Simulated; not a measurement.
# What HF and r²SCAN cost for AlSiHSO2

AlSiHSO2 (SMILES [O]1[AlH-2][O+]=[Si]=[S+]1) has 6 atoms, and is taken here as neutral and with spin multiplicity 1. A run at the r²SCAN-D4/def2-SVP level (87 basis functions) finished in 7.5 s, on 1 thread of an AMD EPYC (Zen 3). Every run below took under ten seconds.

Neighbour distances include: Si–S 2.24 Å, S–O 1.69 Å, Si–O 1.63 Å, Al–O 1.68 to 1.70 Å. Single points, run with an electronic-structure code. Hardware for each run: 1 thread of an AMD EPYC (Zen 3).
- r²SCAN-D4 (def2-SVP, 87 functions; no search from other starts): 7.5 s; energy −1080.70817 hartree
- HF (STO-3G, 38 functions): 0.94 s; energy −1066.15858 hartree

No cost ratio is given, since the runs differ in settings.

The r²SCAN-D4/def2-SVP run was launched with `dft run input.yaml --threads 1 --pin off --max-ram 2610MiB --events-out events.jsonl --progress --plain --runs-dir runs`.

Each time is the wall time of a single run on a host shared with other jobs, which makes it rough. The program was a development build of December 2026, and later builds may differ in speed. Unless noted, its times include a search for a lower state from other starts. The results hold for the settings shown, and need not be converged.
